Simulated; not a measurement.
The cost of calculations on GaSiPH3

GaSiPH3 (SMILES [Si]1=[PH+][GaH2-]1) has 6 atoms, and is taken here as neutral and with spin multiplicity 2. A run at the r²SCAN-D4/def2-SVP level (83 basis functions) finished in 12 s, on 1 thread of an AMD EPYC (Zen 3). Every run below took under a minute.

Neighbour distances include: Ga–P 2.34 Å, Ga–Si 2.69 Å, Si–P 2.28 Å, Ga–H 1.59 to 1.61 Å. Single points, computed with an electronic-structure code. Settings: unrestricted. Each run used 1 thread of an AMD EPYC (Zen 3).

Method     Basis                    Energy (hartree)  Wall time  Notes
r²SCAN-D4  def2-SVP (83 functions)  −2556.92208       12 s       no search from other starts
HF         STO-3G (39 functions)    −2525.17032       25 s

No cost ratio is given, since the runs differ in settings. ⟨S²⟩ of the unrestricted determinant reaches 1.55, against 0.75 for a pure spin state.

The r²SCAN-D4/def2-SVP run was launched with:
    dft run input.yaml --threads 1 --pin off --max-ram 2610MiB --events-out events.jsonl --progress --plain --runs-dir runs

Each time is the wall time of a single run on a host shared with other jobs, which makes it rough. The times of the program are those of a development build of December 2026. Unless noted, its times include a search for a lower state from other starts. The results hold for the settings shown, and need not be converged.
